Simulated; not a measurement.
# What PBE and HSE06 cost for Bi2TeO2

The system is a periodic cell of composition Bi2TeO2. A run at the HSE06-D3(BJ) level (5 atoms, 6×6×6 k mesh) finished in 3.1 min, on 4 threads of an Arm Neoverse V1.

Starting cell: 5 atoms, edges of 4.015, 4.015 and 7.080 Å, angles of 106.5°, 106.5° and 90°, 20.92 Å³ per atom. Relaxations of cell and atoms, computed with an electronic-structure code. Settings: a 10×10×6 k mesh; no spin polarisation. Each one ran with 1 thread of an Arm Neoverse V1.
- PBE (plane waves to 420 eV with PAW): 4.8 min; relaxed volume 20.86 Å³/atom, no gap
- r²SCAN (plane waves to 500 eV with PAW): 15 min; relaxed volume 20.35 Å³/atom, gap 0.14 eV

No ratio is drawn from the two times, since the runs differ in settings.

Another cell: 5 atoms, edges of 6.961, 3.992 and 6.961 Å, angles of 73.3°, 33.3° and 73.3°, 20.28 Å³ per atom. Single points with forces, stress, populations and fields on a grid, computed with an electronic-structure code. Settings: plane waves to 420 eV with PAW; a 6×6×6 k mesh; no spin polarisation. Each run used 4 threads of an Arm Neoverse V1.
- PBE: 7.1 s; no gap, pressure 2.1 GPa, largest force 0.008 eV/Å
- HSE06-D3(BJ) (also DOS): 3.1 min; gap 0.37 eV, pressure −5.6 GPa, largest force 0.540 eV/Å

No ratio is drawn from the two times, since the runs differ in settings. HSE06-D3(BJ) gives a gap of 0.37 eV where PBE gives none.

The HSE06-D3(BJ) run was launched with `dft run input.yaml --threads 4 --pin off --max-ram 8192MiB --backend cpu --events-out ev --progress --plain --runs-dir out`.

Times are wall-clock times, each measured once on a shared host, where other jobs can slow it. The program was a development build of December 2026, and later builds may differ in speed. Gaps are read on the k mesh, which can miss the band edges. Results belong to these settings; their convergence is not shown here.
